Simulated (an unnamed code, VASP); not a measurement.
# How long does PBE0 take for Mo17AlS35?

The system is a supercell of composition Mo17AlS35 with a charge of +1 per cell. A run at the PBE0 level (53 atoms, 1×1×1 k mesh) finished in 11 min in VASP, on one NVIDIA H100 GPU and 4 MPI ranks on an AMD EPYC 7R13 (Zen 3).

Cell: 53 atoms, edges of 9.367, 9.367 and 12.083 Å, angles of 90°, 90° and 120°, 17.32 Å³ per atom. Single points with forces and stress, run with VASP 6.6.1. Settings: plane waves to 400 eV with PAW (Al, Mo_sv, S); a 1×1×1 k mesh; no spin polarisation.
- PBE: 6.7 min with 1 MPI rank on an Intel Xeon; largest force 0.055 eV/Å
- PBE0 (PRECFOCK = Fast): 11 min on one NVIDIA H100 GPU and 4 MPI ranks on an AMD EPYC 7R13 (Zen 3); largest force 0.598 eV/Å

No cost ratio is given, since the runs differ in hardware and settings. The time of PBE0 includes a first step with PBE, which took 3.4 min. A busy host probably lengthened the run of PBE0.

Cell: 53 atoms, edges of 9.367, 9.367 and 12.083 Å, angles of 90°, 90° and 120°, 17.32 Å³ per atom. Its atoms' positions may differ from those above. Single points with forces, computed with the unnamed code. Settings: no spin polarisation. Each run used one NVIDIA H100 GPU and 2 threads of an AMD EPYC 7R13 (Zen 3).
- PBE (plane waves to 420 eV with PAW (an earlier set); 2×2×2 shifted mesh): gap 0.36 eV, largest force 0.512 eV/Å
- r²SCAN (plane waves to 500 eV with PAW (an earlier set); 1×1×1 shifted mesh): gap 0.70 eV, largest force 0.246 eV/Å

Each step of the PBE0 run was launched with `mpirun -np 4 vasp_gam > vasp.out`.

Times are wall-clock times, each measured once on a shared host, where other jobs can slow it. Other jobs may have used the GPU too. The unnamed code was a development build of December 2026. Gaps lie between the cell's highest filled and lowest empty level on the k mesh. The 1×1×1 mesh is coarse, and a denser one would cost more. The results hold for the settings shown, and need not be converged.
